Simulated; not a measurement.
The cost of calculations on PtS

The system is a crystal of composition PtS. A relaxation of cell and atoms at the r²SCAN+rVV10 level (8 atoms, 4×6×6 k mesh) needed 2.1 min, on 2 threads of an AMD EPYC 7R13 (Zen 3). Every run below took under five minutes.

Starting cell: 8 atoms, space group Pnma, edges of 7.724, 3.705 and 4.577 Å, angles of 90°, 16.37 Å³ per atom. Relaxation of cell and atoms, run with an electronic-structure code. Further output: fields on a grid. Settings: plane waves to 500 eV with PAW; a 4×6×6 k mesh; no spin polarisation. r²SCAN+rVV10 took 2.1 min on 2 threads of an AMD EPYC 7R13 (Zen 3). Result: relaxed volume 16.54 Å³/atom, gap 0.14 eV.

Starting cell: 16 atoms, space group P1, edges of 7.705, 7.517 and 4.578 Å, angles of 89.7°, 90.3° and 89.7°, 16.57 Å³ per atom. Relaxation of cell and atoms, run with an electronic-structure code. Settings: plane waves to 420 eV with PAW; a 2×2×4 k mesh; no spin polarisation. PBEsol took 73 s on one NVIDIA H100 GPU and 2 threads of an AMD EPYC 7R13 (Zen 3). Result: relaxed volume 16.36 Å³/atom, no gap.

The r²SCAN+rVV10 run was launched with:
    dft run input.yaml --threads 2 --pin off --max-ram 29491MiB --backend cpu --events-out ev --progress --plain --runs-dir out

Each time is the wall time of a single run on a host shared with other jobs, which makes it rough. Other jobs may have used the GPU too. The program was a development build of December 2026, and later builds may differ in speed. Gaps are read on the k mesh, which can miss the band edges. The results hold for the settings shown, and need not be converged.
